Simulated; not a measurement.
Si2HO: results and run times by method

Si2HO has 4 atoms, and is taken here as neutral and with spin multiplicity 6, which need not be its ground state. A run at the CCSDT(Q)/cc-pVDZ level (55 basis functions) took 79 s, on 1 thread of an Arm Neoverse V2. Every run below took under five minutes.

Neighbour distances: Si–Si 2.29 Å, Si–O 1.53 Å, Si–H 1.50 Å. Single points, computed with an electronic-structure code. Settings: cc-pVDZ (55 functions). Each run used 1 thread of an Arm Neoverse V2.

Method           Energy (hartree)  Correlation energy (hartree)  Dipole (D)  Wall time  Notes
PBE              −654.13247        –                             –           8.5 s      unrestricted
r²SCAN           −654.43113        –                             0.05        20 s       unrestricted; also forces
HF               −653.10249        –                             –           1.5 s      unrestricted
B3LYP            −654.53855        –                             –           6.0 s      unrestricted
CAM-B3LYP        −654.48423        –                             –           7.0 s      unrestricted
ωB97X-V          −654.36886        –                             –           22 s       unrestricted
B2PLYP           −654.18947        –                             –           7.5 s      11 frozen orbitals; unrestricted
MP2              −653.35007        −0.24758                      –           1.9 s      11 frozen orbitals; unrestricted
RPA@PBE          −653.54853        −0.47719                      –           15 s       11 frozen orbitals; unrestricted
MRCISD+Q(13,11)  −653.39350        –                             –           36 s       frozen core; restricted open-shell
CCSD(T)          −653.39672        −0.29423                      –           17 s       11 frozen orbitals; unrestricted; also forces
CCSDT(Q)         −653.39881        −0.29631                      –           79 s       11 frozen orbitals; unrestricted

No ratio to PBE is drawn for the higher levels, because of different settings or searches for a lower state. CCSDT(Q) lies 2.09 millihartree below CCSD(T).

The CCSDT(Q) run was launched with:
    dft run in.yaml --threads 1 --pin off --events-out ev --progress --plain --max-ram 2393MiB

Times are wall-clock times, each measured once on a host shared with other jobs, which makes it rough. The program was a development build of December 2026, and later builds may differ in speed. Unless noted, its times include a search for a lower state from other starts. The results hold for the settings shown, and need not be converged.
